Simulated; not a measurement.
# BH2SeS at 2 levels of theory: results, times and hardware

BH2SeS (SMILES [BH][Se]S) has 5 atoms, and is taken here as neutral and with spin multiplicity 2. A geometry optimisation at the PBE0-D4/def2-SVP level (74 basis functions) took 35 s, on 2 threads of an Intel Xeon 6975P-C (Granite Rapids). Every run below took under a minute.

Neighbour distances at the start: Se–S 2.67 Å, B–Se 1.72 Å, S–H 1.33 Å, B–H 1.15 Å. Geometry optimisations, run with an electronic-structure code. Settings: def2-SVP (74 functions); unrestricted.

| Method | Energy (hartree) | Dipole (D) | Wall time | Hardware |
| --- | --- | --- | --- | --- |
| PBE-D4 | −2824.80797 | 1.11 | 34 s | 2 threads, AMD EPYC 7B13 (Zen 3) |
| PBE0-D4 | −2824.92622 | 0.79 | 35 s | 2 threads, Intel Xeon 6975P-C (Granite Rapids) |

No ratio is drawn from the two times, since the runs differ in hardware and settings.

The PBE0-D4 run was launched with `dft run input.yaml --threads 2 --pin off --max-ram 3072MiB --backend cpu --events-out ev --progress --plain --runs-dir out`.

Each time is the wall time of a single run on a shared host, where other jobs can slow it. The times of the program are those of a development build of December 2026. Unless noted, its times include a search for a lower state from other starts. Results belong to these settings; their convergence is not shown here.
